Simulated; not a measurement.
# How long does CCSD(T) take for C2H5GaOS?

C2H5GaOS (SMILES C1C[S][GaH][O]1) has 10 atoms, and is taken here as neutral and with spin multiplicity 1. A run at the CCSD(T)/def2-TZVPP level (253 basis functions) took 3.8 min, on 4 threads of an Arm Neoverse V1.

Neighbour distances include: Ga–S 2.18 Å, Ga–O 1.80 Å, C–S 1.84 Å, C–O 1.41 Å. Single points, run with an electronic-structure code. Each one ran with 4 threads of an Arm Neoverse V1.

| Method | Basis | Energy (hartree) | Correlation energy (hartree) | HOMO–LUMO gap (eV) | Dipole (D) | Wall time | Notes |
| --- | --- | --- | --- | --- | --- | --- | --- |
| LDA | def2-TZVPP (253 functions) | −2471.95251 | – | 3.93 | – | 1.6 s |  |
| revPBE-D4 | def2-TZVPP (253 functions) | −2477.38157 | – | 4.10 | – | 2.5 s |  |
| B97M-V | def2-TZVPP (253 functions) | −2477.12660 | – | 4.47 | – | 11 s |  |
| r²SCAN-D4 | def2-TZVPP (253 functions) | −2477.49867 | – | 4.55 | 0.38 | 6.5 s | also forces |
| HSE06-D4 | def2-TZVPP (253 functions) | −2477.04115 | – | 5.26 | – | 4.4 s |  |
| PBE0-D4 | def2-TZVPP (253 functions) | −2477.05749 | – | 6.02 | – | 4.0 s |  |
| ωB97X-V | def2-TZVPP (253 functions) | −2477.33269 | – | 10.25 | – | 10 s |  |
| B2PLYP | def2-TZVPP (253 functions) | −2477.00264 | – | – | – | 7.0 s | 17 frozen orbitals |
| MP2 | def2-QZVPP (480 functions) | −2475.74601 | −1.27661 | – | – | 28 s | 17 frozen orbitals |
| RPA@PBE | def2-TZVPP (253 functions) | −2475.88274 | −1.55285 | – | – | 6.5 s | 17 frozen orbitals |
| CCSD(T) | def2-TZVPP (253 functions) | −2475.45635 | −1.04548 | – | – | 3.8 min | 17 frozen orbitals |

At the same numerical settings on the same kind of machine, B2PLYP/def2-TZVPP took about 4.5 times as long as LDA/def2-TZVPP, RPA@PBE/def2-TZVPP about 4.2 times and CCSD(T)/def2-TZVPP about 150 times. No ratio to LDA/def2-TZVPP is drawn for r²SCAN-D4/def2-TZVPP or MP2/def2-QZVPP, since the runs differ in settings.

The CCSD(T)/def2-TZVPP run was launched with `dft run in.yaml --threads 4 --pin off --events-out ev --progress --plain --max-ram 10444MiB`.

Each time is the wall time of a single run on a shared host, where other jobs can slow it. The program was a development build of December 2026, and later builds may differ in speed. Unless noted, its times include a search for a lower state from other starts. Results belong to these settings; their convergence is not shown here.
